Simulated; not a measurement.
# What HF and r²SCAN cost for SiN2H2F2

SiN2H2F2 has 7 atoms, and is taken here as neutral and with spin multiplicity 1. A run at the r²SCAN-D4/def2-SVP level (84 basis functions) finished in 1.6 s, on 1 thread of an AMD EPYC 9R45 (Zen 5). Every run below took under ten seconds.

Neighbour distances include: Si–F 1.67 Å, Si–N 1.83 Å, N–N 1.22 Å, F–H 0.94 Å. No bond of normal length joins SiN2HF and HF, which come within 1.83 Å. Single points, run with an electronic-structure code. Each run used 1 thread of an AMD EPYC 9R45 (Zen 5).
- r²SCAN-D4 (def2-SVP, 84 functions; no search from other starts): 1.6 s; energy −599.30021 hartree
- HF (STO-3G, 31 functions): 0.12 s; energy −590.19118 hartree

No cost ratio is given, since the runs differ in settings.

The r²SCAN-D4/def2-SVP run was launched with `dft run input.yaml --threads 1 --pin off --max-ram 2610MiB --events-out events.jsonl --progress --plain --runs-dir runs`.

Each time is the wall time of a single run on a shared host, where other jobs can slow it. The program was a development build of December 2026, and later builds may differ in speed. Unless noted, its times include a search for a lower state from other starts. The results hold for the settings shown, and need not be converged.
